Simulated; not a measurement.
# How long does CCSD(T) take for Nb2O5?

Nb2O5 has 7 atoms, and is taken here as neutral and with spin multiplicity 1. A run at the CCSD(T)/def2-SVP level (132 basis functions) needed 66 s, on 4 threads of an Arm Neoverse V2, building on an earlier run. Every run below took under five minutes.

Neighbour distances: Nb–Nb 2.54 Å, Nb–O 1.89 to 1.93 Å, O–O 1.44 Å. Single points, run with an electronic-structure code. Settings: no search from other starts; core potential; started from an earlier run. Each run used 4 threads of an Arm Neoverse V2.
- PBE-D4 (def2-TZVP, 235 functions; also forces): 3.0 s; energy −489.91814 hartree, HOMO–LUMO gap 0.86 eV, dipole 4.17 D
- r²SCAN-D4 (def2-TZVP, 235 functions): 5.5 s; energy −490.09472 hartree, HOMO–LUMO gap 1.16 eV
- PBE0-D4 (def2-TZVP, 235 functions): 4.5 s; energy −489.76544 hartree, HOMO–LUMO gap 2.68 eV
- ωB97M-V (def2-TZVP, 235 functions): 15 s; energy −489.89024 hartree, HOMO–LUMO gap 6.75 eV
- B2PLYP (def2-TZVP, 235 functions; 5 frozen orbitals): 7.5 s; energy −489.76542 hartree
- CCSD(T) (def2-SVP, 132 functions; 5 frozen orbitals): 66 s; energy −488.18626 hartree, correlation energy −1.64992 hartree

No ratio to PBE-D4/def2-TZVP is drawn for the higher levels, since the runs differ in settings. The T1 diagnostic reaches 0.078, so coupled cluster is less dependable here than usual.

The CCSD(T)/def2-SVP run was launched with `dft run in.yaml --threads 4 --pin off --events-out ev --progress --plain --max-ram 4787MiB`.

Each time is the wall time of a single run on a shared host, where other jobs can slow it. The program was a development build of December 2026, and later builds may differ in speed. The results hold for the settings shown, and need not be converged.
